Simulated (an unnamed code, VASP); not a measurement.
# What HSE06 cost for Ba5Ge9O7

The system is an interface cell of composition Ba5Ge9O7. A run at the HSE06 level (21 atoms, 6×6×1 k mesh) finished in 29 s in the unnamed code, on one NVIDIA H100 GPU and 2 threads of an AMD EPYC 7R13 (Zen 3).

Cell: 21 atoms, edges of 4.074, 4.074 and 25.932 Å, angles of 90°. Single points, run with the unnamed code. Settings: a 6×6×1 k mesh; no spin polarisation. Hardware for each run: one NVIDIA H100 GPU and 2 threads of an AMD EPYC 7R13 (Zen 3).

| Method | Basis | Gap (eV) | Largest force (eV/Å) | Wall time | Notes |
| --- | --- | --- | --- | --- | --- |
| r²SCAN | PAW (an earlier set), 500 eV | 0.07 | 0.453 | 3.8 s | also forces |
| HSE06 | PAW (an earlier set), 420 eV | 0.47 | – | 29 s |  |

No cost ratio is given, since the runs differ in settings.

The cell is the same as above. Single points with forces and stress, computed with VASP 6.6.1. Settings: no spin polarisation.

| Method | Basis | k mesh | Gap (eV) | Largest force (eV/Å) | Hardware | Notes |
| --- | --- | --- | --- | --- | --- | --- |
| PBE | PAW (Ba_sv, Ge_d, O), 520 eV | 8×8×1 | none | 0.145 | 1 MPI rank, Intel Xeon | also fields on a grid |
| r²SCAN | PAW (Ba_sv, Ge_d, O), 580 eV | 6×6×1 | 0.04 | 0.441 | 1 MPI rank, AMD EPYC (Zen 5) |  |

Each step of the r²SCAN (VASP) run was launched with `mpirun -np 1 vasp_std > vasp.out`.

Times are wall-clock times, each measured once on a shared host, where other jobs can slow it. Other jobs may have used the GPU too. The times of the unnamed code are those of a development build of December 2026. Gaps lie between the cell's highest filled and lowest empty level on the k mesh. The results hold for the settings shown, and need not be converged.
